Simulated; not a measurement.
# MoHOCl5 at 7 levels of theory: results, times and hardware

MoHOCl5 has 8 atoms, and is taken here with a charge of +1 and with spin multiplicity 2. A run at the MP2/def2-QZVPP level (518 basis functions) took 1.7 min, on one NVIDIA H100 GPU and 2 threads of an AMD EPYC 7R13 (Zen 3). Every run below took under five minutes.

Neighbour distances: Mo–Cl 2.27 to 2.36 Å, Mo–O 1.83 Å, O–H 0.97 Å. Single points, run with an electronic-structure code. Settings: unrestricted; core potential. Hardware for each run: one NVIDIA H100 GPU and 2 threads of an AMD EPYC 7R13 (Zen 3).

| Method | Basis | Energy (hartree) | Correlation energy (hartree) | Wall time | Notes |
| --- | --- | --- | --- | --- | --- |
| PBE-D4 | def2-TZVPP (311 functions) | −2444.03237 | – | 51 s |  |
| r²SCAN-D4 | def2-TZVPP (311 functions) | −2444.84069 | – | 86 s |  |
| B3LYP-D4 | def2-TZVPP (311 functions) | −2445.06108 | – | 56 s |  |
| PBE0-D4 | def2-TZVPP (311 functions) | −2444.10249 | – | 45 s |  |
| ωB97M-V | def2-TZVPP (311 functions) | −2444.68040 | – | 63 s |  |
| B2PLYP | def2-TZVPP (311 functions) | −2444.16887 | – | 46 s | 26 frozen orbitals |
| MP2 | def2-QZVPP (518 functions) | −2442.23308 | −1.87832 | 1.7 min | 26 frozen orbitals |

No ratio to PBE-D4/def2-TZVPP is drawn for the higher levels, because of different settings or searches for a lower state. ⟨S²⟩ of the unrestricted determinant reaches 1.84, against 0.75 for a pure spin state.

The MP2/def2-QZVPP run was launched with `dft run in.yaml --threads 2 --pin off --events-out ev --progress --plain --max-ram 32768MiB --backend cuda --devices 0, --max-vram 18GiB`.

Times are wall-clock times, each measured once on a host shared with other jobs, which makes it rough. Other jobs may have used the GPU too. The program was a development build of December 2026, and later builds may differ in speed. Unless noted, its times include a search for a lower state from other starts. Results belong to these settings; their convergence is not shown here.
